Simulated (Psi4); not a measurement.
# The cost of calculations on CH4Sb

CH4Sb (SMILES [CH3][SbH]) has 6 atoms, and is taken here as neutral and with spin multiplicity 2. A run at the CCSD/def2-SVPD level (84 basis functions) took 44 s in Psi4, on 1 thread of an Intel Xeon 6975P-C (Granite Rapids). Every run below took under five minutes.

Neighbour distances: C–Sb 2.16 Å, Sb–H 1.72 Å, C–H 1.09 Å. Single points, computed with Psi4 1.11. Settings: unrestricted; core potential.

| Method | Basis | Energy (hartree) | Correlation energy (hartree) | Dipole (D) | Wall time | Hardware | Notes |
| --- | --- | --- | --- | --- | --- | --- | --- |
| PBE | def2-SVPD (84 functions) | −280.63047 | – | 0.74 | 38 s | 1 thread, Intel Xeon Platinum 8259CL (Cascade Lake) | also forces |
| revPBE | def2-SVPD (84 functions) | −280.73485 | – | 0.74 | 28 s | 1 thread, Intel Xeon Platinum 8259CL (Cascade Lake) |  |
| TPSS | def2-SVPD (84 functions) | −280.61697 | – | 0.76 | 83 s | 1 thread, Intel Xeon Platinum 8259CL (Cascade Lake) |  |
| r²SCAN | def2-SVPD (84 functions) | −280.76466 | – | 0.78 | 84 s | 1 thread, Intel Xeon Platinum 8259CL (Cascade Lake) | also forces |
| HF | def2-SVP (60 functions) | −279.40147 | – | 0.74 | 2.7 s | 1 thread, Intel Xeon 6975P-C (Granite Rapids) | also forces |
| PBE0 | def2-SVP (60 functions) | −280.65116 | – | 0.74 | 17 s | 1 thread, Intel Xeon Platinum 8375C (Ice Lake) |  |
| B2PLYP | def2-TZVP (105 functions) | −280.49561 | – | – | 20 s | 1 thread, Intel Xeon 6975P-C (Granite Rapids) | 5 frozen orbitals; density fitting for correlation |
| MP2 | def2-SVPD (84 functions) | −279.67064 | −0.26750 | – | 3.3 s | 1 thread, Intel Xeon Platinum 8375C (Ice Lake) | 5 frozen orbitals; density fitting; density fitting for correlation |
| CCSD | def2-SVPD (84 functions) | −279.70506 | −0.30191 | – | 44 s | 1 thread, Intel Xeon 6975P-C (Granite Rapids) | 5 frozen orbitals |

On like hardware and at like settings, TPSS/def2-SVPD took about 2.9 times as long as revPBE/def2-SVPD. No ratio to revPBE/def2-SVPD is drawn for the other higher levels, since the runs differ in hardware or settings.

The CCSD/def2-SVPD run was launched with `psi4 -i ch4sb.inp -o ch4sb.out -n 1`.

Times are wall-clock times, each measured once on a host shared with other jobs, which makes it rough. Results belong to these settings; their convergence is not shown here.
